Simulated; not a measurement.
How long does PBE0 take for AlSnH4F?

AlSnH4F has 7 atoms, and is taken here as neutral and with spin multiplicity 3, which need not be its ground state. A run at the PBE0/def2-TZVPD level (175 basis functions) needed 26 s, on 1 thread of an Intel Xeon at 2.5 GHz (Skylake/Cascade Lake). Every run below took under a minute.

Neighbour distances: Al–Sn 2.87 Å, Al–F 1.67 Å, Sn–H 1.79 to 1.98 Å, Al–H 1.57 to 1.75 Å. Single point, run with an electronic-structure code. Settings: def2-TZVPD (175 functions); unrestricted; core potential. PBE0 took 26 s on 1 thread of an Intel Xeon at 2.5 GHz (Skylake/Cascade Lake). Result: energy −558.76082 hartree.

Another geometry was used too. Neighbour distances: Al–Sn 2.81 Å, Al–F 1.65 Å, Sn–H 1.81 to 2.12 Å, Al–H 1.53 to 1.74 Å. Single point, computed with an electronic-structure code. Settings: def2-SVP (78 functions); unrestricted; no search from other starts; core potential. r²SCAN-D4 took 7.2 s on 1 thread of an Intel Xeon at 2.5 GHz (Skylake/Cascade Lake). Result: energy −558.75818 hartree.

The PBE0/def2-TZVPD run was launched with:
    dft run input.yaml --threads 1 --pin off --max-ram 2610MiB --events-out events.jsonl --progress --plain --runs-dir runs

Times are wall-clock times, each measured once on a shared host, where other jobs can slow it. The program was a development build of December 2026, and later builds may differ in speed. Unless noted, its times include a search for a lower state from other starts. Results belong to these settings; their convergence is not shown here.
